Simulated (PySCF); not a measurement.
# CH9FGeSi2: results and run times by method

CH9FGeSi2 has 14 atoms, and is taken here as neutral and with spin multiplicity 1. A TDDFT calculation at the B3LYP/def2-SVPD level (201 basis functions) took 53 s in PySCF, on 1 thread of an Arm Neoverse N1. Every run below took under a minute.

Neighbour distances include: Ge–Si 2.35 Å, Si–Si 2.26 Å, Si–F 1.58 Å, Si–C 1.95 Å. No bond of normal length joins CH8FGeSi2 and H, which come within 1.37 Å. TDDFT calculation with polarisability, run with PySCF 2.14.0 (with in-house routines). Settings: def2-SVPD (201 functions); density fitting. B3LYP (5 singlets and 2 triplets) took 53 s on 1 thread of an Arm Neoverse N1. Result: lowest singlet excitation 5.12 eV, HOMO–LUMO gap 6.08 eV.

The geometry is the same as above. NMR calculation with field gradients, computed with PySCF 2.14.0 (with in-house routines). Settings: pcSseg-1 (168 functions); density fitting. PBE0 took 39 s on 1 thread of an Arm Neoverse N1. Result: mean C shielding 123.8 ppm, mean H shielding 26.19 ppm, HOMO–LUMO gap 6.50 eV.

Times are wall-clock times, each measured once on a host shared with other jobs, which makes it rough. Results belong to these settings; their convergence is not shown here.
